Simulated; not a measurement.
# What PBE and PBE0 cost for Au2Te

Au2Te has 3 atoms, and is taken here with a charge of −1 and with spin multiplicity 2. A run at the PBE0-D4/def2-TZVPD level (145 basis functions) finished in 8.0 s, on 4 threads of an Arm Neoverse N1, building on an earlier run. Every run below took under a minute.

Neighbour distances: Au–Te 2.51 Å. Single points, run with an electronic-structure code. Settings: def2-TZVPD (145 functions); unrestricted; no search from other starts; core potential; started from an earlier run. Hardware for each run: 4 threads of an Arm Neoverse N1.

| Method | Energy (hartree) | Wall time |
| --- | --- | --- |
| PBE-D4 | −539.71813 | 4.9 s |
| r²SCAN-D4 | −539.85274 | 12 s |
| PBE0-D4 | −539.63039 | 8.0 s |

No ratio to PBE-D4 is drawn for r²SCAN-D4 or PBE0-D4, because of a start from an earlier run. The highest filled level lies above zero in at least one run, where the extra charge is then held only by the finite basis.

The PBE0-D4 run was launched with `dft run in.yaml --threads 4 --pin off --events-out ev --progress --plain --max-ram 3916MiB`.

Each time is the wall time of a single run on a shared host, where other jobs can slow it. The program was a development build of December 2026, and later builds may differ in speed. Results belong to these settings; their convergence is not shown here.
